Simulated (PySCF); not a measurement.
# C8H10O2: results and run times by method

C8H10O2 (SMILES CC(C)c1ccc(C=O)o1) has 20 atoms, and is taken here as neutral and with spin multiplicity 1. A run at the PBE0/def2-SVP level (190 basis functions) finished in 27 s in PySCF, on 1 thread of an Arm Neoverse N1.

Neighbour distances: C–O 1.21 to 1.36 Å, C–C 1.38 to 1.53 Å, C–H 1.07 to 1.11 Å. Single point, run with PySCF 2.14.0 (with in-house routines). Settings: def2-SVP (190 functions); density fitting. PBE0 took 27 s on 1 thread of an Arm Neoverse N1. Result: energy −460.43298 hartree, HOMO–LUMO gap 5.38 eV, dipole 4.43 D.

The geometry is the same as above. NMR calculation, computed with PySCF 2.14.0 (with in-house routines). Settings: 6-31G* (160 functions); density fitting. KT2 took 66 s on 1 thread of an Arm Neoverse N1. Result: mean C shielding 104.2 ppm, mean H shielding 29.02 ppm, HOMO–LUMO gap 3.45 eV.

Times are wall-clock times, each measured once on a host shared with other jobs, which makes it rough. The results hold for the settings shown, and need not be converged.
